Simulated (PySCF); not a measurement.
# C8H15PS: results and run times by method

C8H15PS (SMILES CC(C)C1=CCP(C)(=S)C1) has 25 atoms, and is taken here as neutral and with spin multiplicity 1. An NMR calculation at the PBE0/pcSseg-1 level (259 basis functions) took 60 s in PySCF, on 1 thread of an Arm Neoverse V2. Every run below took under five minutes.

Neighbour distances: P–S 1.94 Å, C–P 1.82 to 1.85 Å, C–C 1.35 to 1.53 Å, C–H 1.10 Å. NMR calculations, computed with PySCF 2.14.0 (with in-house routines). Settings: pcSseg-1 (259 functions); density fitting. Each one ran with 1 thread of an Arm Neoverse V2.

| Method | Mean C shielding (ppm) | Mean H shielding (ppm) | HOMO–LUMO gap (eV) | Wall time | Notes |
| --- | --- | --- | --- | --- | --- |
| PBE | 120.2 | 29.35 | 4.08 | 80 s |  |
| PBE0 | 125.7 | 29.36 | 6.75 | 60 s | continuum solvent, chloroform |

No ratio is drawn from the two times, since the runs differ in settings.

Times are wall-clock times, each measured once on a shared host, where other jobs can slow it. Results belong to these settings; their convergence is not shown here.
